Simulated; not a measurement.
# How long does r²SCAN take for C5H9BSSi?

C5H9BSSi (SMILES CC#CBSC=C[SiH3]) has 17 atoms, and is taken here as neutral and with spin multiplicity 1. A run at the r²SCAN-D4/def2-SVP level (165 basis functions) finished in 0.76 s, on 4 threads of an AMD EPYC 9R45 (Zen 5). Every run below took under ten seconds.

Neighbour distances include: C–S 1.78 Å, B–S 1.78 Å, Si–C 1.88 Å, C–C 1.21 to 1.44 Å. Single points, run with an electronic-structure code. Hardware for each run: 4 threads of an AMD EPYC 9R45 (Zen 5).

| Method | Basis | Energy (hartree) | Wall time | Notes |
| --- | --- | --- | --- | --- |
| r²SCAN-D4 | def2-SVP (165 functions) | −907.85698 | 0.76 s | no search from other starts |
| HF | STO-3G (57 functions) | −895.36506 | 0.14 s |  |

No ratio is drawn from the two times, since the runs differ in settings.

The r²SCAN-D4/def2-SVP run was launched with `dft run input.yaml --threads 4 --pin off --max-ram 7830MiB --events-out events.jsonl --progress --plain --runs-dir runs`.

Times are wall-clock times, each measured once on a host shared with other jobs, which makes it rough. The program was a development build of December 2026, and later builds may differ in speed. Unless noted, its times include a search for a lower state from other starts. Results belong to these settings; their convergence is not shown here.
